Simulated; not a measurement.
# CH3GaSi at 2 levels of theory: results, times and hardware

CH3GaSi has 6 atoms, and is taken here with a charge of −1 and with spin multiplicity 2. A run at the r²SCAN-D4/def2-SVPD level (106 basis functions) took 3.3 s, on 2 threads of an Intel Xeon Platinum 8375C (Ice Lake). Every run below took under ten seconds.

Neighbour distances: Ga–Si 1.41 Å, Si–C 1.42 Å, Ga–H 1.10 Å, Si–H 1.41 Å. Single points, run with an electronic-structure code. Settings: unrestricted. Each run used 2 threads of an Intel Xeon Platinum 8375C (Ice Lake).
- r²SCAN-D4 (def2-SVPD, 106 functions; no search from other starts): 3.3 s; energy −2252.77072 hartree
- HF (STO-3G, 35 functions): 1.3 s; energy −2224.62976 hartree

No ratio is drawn from the two times, since the runs differ in settings. The highest filled level lies above zero in at least one run, where the extra charge is then held only by the finite basis.

The r²SCAN-D4/def2-SVPD run was launched with `dft run input.yaml --threads 2 --pin off --max-ram 4350MiB --events-out events.jsonl --progress --plain --runs-dir runs`.

Each time is the wall time of a single run on a host shared with other jobs, which makes it rough. The times of the program are those of a development build of December 2026. Unless noted, its times include a search for a lower state from other starts. The results hold for the settings shown, and need not be converged.
